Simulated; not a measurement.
# What r²SCAN and CCSD(T) cost for C4H6BCl

C4H6BCl (SMILES CC#CB(C)Cl) has 12 atoms, and is taken here as neutral and with spin multiplicity 1. A run at the CCSD(T)/def2-SVP level (118 basis functions) needed 16 s, on 2 threads of an Arm Neoverse V1.

Neighbour distances: B–Cl 1.78 Å, C–C 1.22 to 1.45 Å, B–C 1.51 to 1.57 Å, C–H 1.10 to 1.11 Å. Single points, computed with an electronic-structure code. Each run used 2 threads of an Arm Neoverse V1.
- MP2 (def2-TZVPP, 281 functions; 10 frozen orbitals): 8.1 s; energy −640.17167 hartree, correlation energy −0.93073 hartree
- CCSD(T) (def2-SVP, 118 functions; 10 frozen orbitals): 16 s; energy −639.71849 hartree, correlation energy −0.82927 hartree

No ratio is drawn from the two times, since the runs differ in settings.

Another geometry was used too. Neighbour distances: B–Cl 1.72 Å, C–C 1.21 to 1.44 Å, B–C 1.50 to 1.58 Å, C–H 1.09 Å. Single point, computed with an electronic-structure code. Settings: def2-SVP (118 functions); no search from other starts. r²SCAN-D4 took 2.1 s on 2 threads of an Arm Neoverse V1. Result: energy −640.67089 hartree.

The CCSD(T)/def2-SVP run was launched with `dft run input.yaml --threads 2 --pin off --max-ram 4350MiB --events-out events.jsonl --progress --plain --runs-dir runs`.

Times are wall-clock times, each measured once on a host shared with other jobs, which makes it rough. The program was a development build of December 2026, and later builds may differ in speed. Unless noted, its times include a search for a lower state from other starts. Results belong to these settings; their convergence is not shown here.
